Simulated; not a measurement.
# C4H5ClN2O: results and run times by method

C4H5ClN2O (SMILES COc1[nH]ncc1Cl) has 13 atoms, and is taken here as neutral and with spin multiplicity 1. A run at the CCSD(T)/def2-SVP level (141 basis functions) finished in 91 s, on 2 threads of an Intel Xeon at 2.5 GHz (Skylake/Cascade Lake). Every run below took under five minutes.

Neighbour distances include: C–Cl 1.73 Å, C–O 1.34 to 1.42 Å, N–N 1.35 Å, C–N 1.32 to 1.36 Å. Single points, computed with an electronic-structure code. Hardware for each run: 2 threads of an Intel Xeon at 2.5 GHz (Skylake/Cascade Lake).
- MP2 (def2-TZVPP, 329 functions; 12 frozen orbitals): 35 s; energy −799.19516 hartree, correlation energy −1.46720 hartree
- CCSD(T) (def2-SVP, 141 functions; 12 frozen orbitals): 91 s; energy −798.44171 hartree, correlation energy −1.25969 hartree

No ratio is drawn from the two times, since the runs differ in settings.

Another geometry was used too. Neighbour distances include: C–Cl 1.72 Å, C–O 1.34 to 1.42 Å, N–N 1.34 Å, C–N 1.31 to 1.35 Å. Single point, computed with an electronic-structure code. Settings: def2-SVP (141 functions); no search from other starts. r²SCAN-D4 took 4.2 s on 2 threads of an Intel Xeon at 2.5 GHz (Skylake/Cascade Lake). Result: energy −799.70960 hartree, HOMO–LUMO gap 5.36 eV.

The CCSD(T)/def2-SVP run was launched with `dft run input.yaml --threads 2 --pin off --max-ram 5220MiB --events-out events.jsonl --progress --plain --runs-dir runs`.

Times are wall-clock times, each measured once on a shared host, where other jobs can slow it. The times of the program are those of a development build of December 2026. Unless noted, its times include a search for a lower state from other starts. Results belong to these settings; their convergence is not shown here.
